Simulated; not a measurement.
The cost of calculations on C2HGaO

C2HGaO (SMILES C#C[O][Ga]) has 5 atoms, and is taken here as neutral and with spin multiplicity 1. A run at the CCSD(T)/def2-TZVPP level (155 basis functions) needed 40 s, on 1 thread of an AMD EPYC (Zen 3). Every run below took under a minute.

Neighbour distances: Ga–O 1.87 Å, C–O 1.28 Å, C–C 1.23 Å, C–H 1.08 Å. Single points, run with an electronic-structure code. Each run used 1 thread of an AMD EPYC (Zen 3).

Method   Basis                       Energy (hartree)  Correlation energy (hartree)  HOMO–LUMO gap (eV)  Dipole (D)  Wall time  Notes
PBE0     def2-TZVPD (177 functions)  −2076.47336       –                             4.70                3.50        17 s       also forces
CCSD(T)  def2-TZVPP (155 functions)  −2075.21088       −0.76611                      –                   –           40 s       12 frozen orbitals

No cost ratio is given, since the runs differ in settings.

Another geometry was used too. Neighbour distances: Ga–O 1.78 Å, C–O 1.29 Å, C–C 1.20 Å, C–H 1.04 Å. Single point, run with an electronic-structure code. Settings: def2-SVP (79 functions); no search from other starts. r²SCAN-D4 took 4.5 s on 1 thread of an AMD EPYC (Zen 3). Result: energy −2076.38451 hartree.

The CCSD(T)/def2-TZVPP run was launched with:
    dft run input.yaml --threads 1 --pin off --max-ram 2610MiB --events-out events.jsonl --progress --plain --runs-dir runs

Each time is the wall time of a single run on a shared host, where other jobs can slow it. The times of the program are those of a development build of December 2026. Unless noted, its times include a search for a lower state from other starts. The results hold for the settings shown, and need not be converged.
